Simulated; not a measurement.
# CH8AlBSi at 2 levels of theory: results, times and hardware

CH8AlBSi has 12 atoms, and is taken here as neutral and with spin multiplicity 1. A run at the r²SCAN-D4/def2-SVP level (104 basis functions) needed 2.4 s, on 2 threads of an Arm Neoverse V1. Every run below took under ten seconds.

Neighbour distances include: Al–C 2.04 Å, B–Si 1.97 Å, Al–B 2.35 Å, B–C 1.52 Å. Single points, run with an electronic-structure code. Hardware for each run: 2 threads of an Arm Neoverse V1.

| Method | Basis | Energy (hartree) | Wall time | Notes |
| --- | --- | --- | --- | --- |
| r²SCAN-D4 | def2-SVP (104 functions) | −599.32186 | 2.4 s | no search from other starts |
| HF | STO-3G (36 functions) | −591.02825 | 0.16 s |  |

No ratio is drawn from the two times, since the runs differ in settings.

The r²SCAN-D4/def2-SVP run was launched with `dft run input.yaml --threads 2 --pin off --max-ram 4350MiB --events-out events.jsonl --progress --plain --runs-dir runs`.

Times are wall-clock times, each measured once on a shared host, where other jobs can slow it. The times of the program are those of a development build of December 2026. Unless noted, its times include a search for a lower state from other starts. Results belong to these settings; their convergence is not shown here.
